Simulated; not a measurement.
# What PBE and PBE0 cost for CH6ClNO2Si

CH6ClNO2Si (SMILES NC(O)(O)[SiH2]Cl) has 12 atoms, and is taken here as neutral and with spin multiplicity 1. A geometry optimisation at the PBE0-D4/STO-3G level (44 basis functions) finished in 58 s, on 1 thread of an Arm Neoverse V1. Every run below took under five minutes.

Neighbour distances at the start include: Si–Cl 2.08 Å, Si–C 1.96 Å, C–O 1.37 to 1.40 Å, C–N 1.39 Å. Geometry optimisations, run with an electronic-structure code.
- PBE (def2-SVP, 122 functions): 66 s on 2 threads of an Arm Neoverse V1; energy −995.61593 hartree, dipole 1.11 D
- PBE0-D4 (STO-3G, 44 functions; no search from other starts): 58 s on 1 thread of an Arm Neoverse V1; energy −984.49170 hartree, dipole 3.14 D

No ratio is drawn from the two times, since the runs differ in hardware and settings.

The PBE0-D4/STO-3G run was launched with `dft run input.yaml --threads 1 --pin off --max-ram 2048MiB --backend cpu --events-out ev --progress --plain --runs-dir out`.

Times are wall-clock times, each measured once on a host shared with other jobs, which makes it rough. The times of the program are those of a development build of December 2026. Unless noted, its times include a search for a lower state from other starts. The results hold for the settings shown, and need not be converged.
